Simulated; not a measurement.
How long does r²SCAN take for TiRuSi2?

The system is a crystal of composition TiRuSi2. A relaxation of cell and atoms at the r²SCAN level (16 atoms, 6×6×6 k mesh) finished in 15 min, on 2 threads of a virtual AMD Turin (Zen 5).

Starting cell: 16 atoms, space group P2/m, edges of 5.671, 5.671 and 6.722 Å, angles of 90°, 90° and 93.9°, 13.48 Å³ per atom. Relaxation of cell and atoms, run with an electronic-structure code. Settings: plane waves to 500 eV with PAW; a 6×6×6 k mesh; no spin polarisation. r²SCAN took 15 min on 2 threads of a virtual AMD Turin (Zen 5). Result: relaxed volume 13.52 Å³/atom, no gap.

Starting cell: 16 atoms, space group P2/m, edges of 5.715, 5.715 and 6.752 Å, angles of 90°, 90° and 94.2°, 13.75 Å³ per atom. Relaxation of cell and atoms, run with an electronic-structure code. Settings: plane waves to 420 eV with PAW; a 6×6×6 k mesh; no spin polarisation. PBE took 14 min on 2 threads of an Intel Xeon at 2.7 GHz. Result: relaxed volume 13.78 Å³/atom, no gap.

The r²SCAN run was launched with:
    dft run input.yaml --threads 2 --pin off --max-ram 5120MiB --backend cpu --events-out ev --progress --plain --runs-dir out

Times are wall-clock times, each measured once on a host shared with other jobs, which makes it rough. The times of the program are those of a development build of December 2026. Results belong to these settings; their convergence is not shown here.
